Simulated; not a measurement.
# C6H7Al at 2 levels of theory: results, times and hardware

C6H7Al has 14 atoms, and is taken here as neutral and with spin multiplicity 1. A run at the CCSD(T)/def2-SVP level (137 basis functions) finished in 47 s, on 2 threads of an Intel Xeon at 2.5 GHz (Skylake/Cascade Lake). Every run below took under a minute.

Neighbour distances: Al–C 1.95 to 2.24 Å, C–C 1.21 to 1.43 Å, Al–H 1.58 Å, C–H 1.07 to 1.10 Å. Single points, computed with an electronic-structure code. Each one ran with 2 threads of an Intel Xeon at 2.5 GHz (Skylake/Cascade Lake).

| Method | Basis | Energy (hartree) | Correlation energy (hartree) | Wall time | Notes |
| --- | --- | --- | --- | --- | --- |
| MP2 | def2-TZVPP (326 functions) | −474.19290 | −1.02870 | 37 s | 11 frozen orbitals |
| CCSD(T) | def2-SVP (137 functions) | −473.76394 | −0.94266 | 47 s | 11 frozen orbitals |

No cost ratio is given, since the runs differ in settings.

The CCSD(T)/def2-SVP run was launched with `dft run input.yaml --threads 2 --pin off --max-ram 5220MiB --events-out events.jsonl --progress --plain --runs-dir runs`.

Each time is the wall time of a single run on a shared host, where other jobs can slow it. The times of the program are those of a development build of December 2026. Unless noted, its times include a search for a lower state from other starts. Results belong to these settings; their convergence is not shown here.
